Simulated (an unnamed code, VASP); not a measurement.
How long does r²SCAN take for Ti9C12?

The system is a slab of composition Ti9C12. A run at the r²SCAN+rVV10 level (21 atoms, 9×9×1 k mesh) took 12 s in the unnamed code, on one NVIDIA H100 GPU and 5 threads of an AMD EPYC 7R13 (Zen 3).

Cell: 21 atoms, edges of 5.293, 5.293 and 28.240 Å, angles of 90°, 90° and 120°. Single point with forces, run with the unnamed code. Settings: plane waves to 500 eV with PAW (an earlier set); a 9×9×1 k mesh; no spin polarisation. r²SCAN+rVV10 took 12 s on one NVIDIA H100 GPU and 5 threads of an AMD EPYC 7R13 (Zen 3). Result: no gap, largest force 1.575 eV/Å.

The forces show that the atoms are well away from equilibrium.

Another structure of this composition: 21 atoms, edges of 5.306, 5.306 and 28.317 Å, angles of 90°, 90° and 120°. Single point with forces, stress and fields on a grid, run with VASP 6.6.1. Settings: plane waves to 520 eV with PAW (C, Ti_sv); a 9×9×1 k mesh; no spin polarisation; PBE. Result: no gap, largest force 0.026 eV/Å.

Each time is the wall time of a single run on a shared host, where other jobs can slow it. Other jobs may have used the GPU too. The unnamed code was a development build of December 2026, and later builds may differ in speed. Results belong to these settings; their convergence is not shown here.
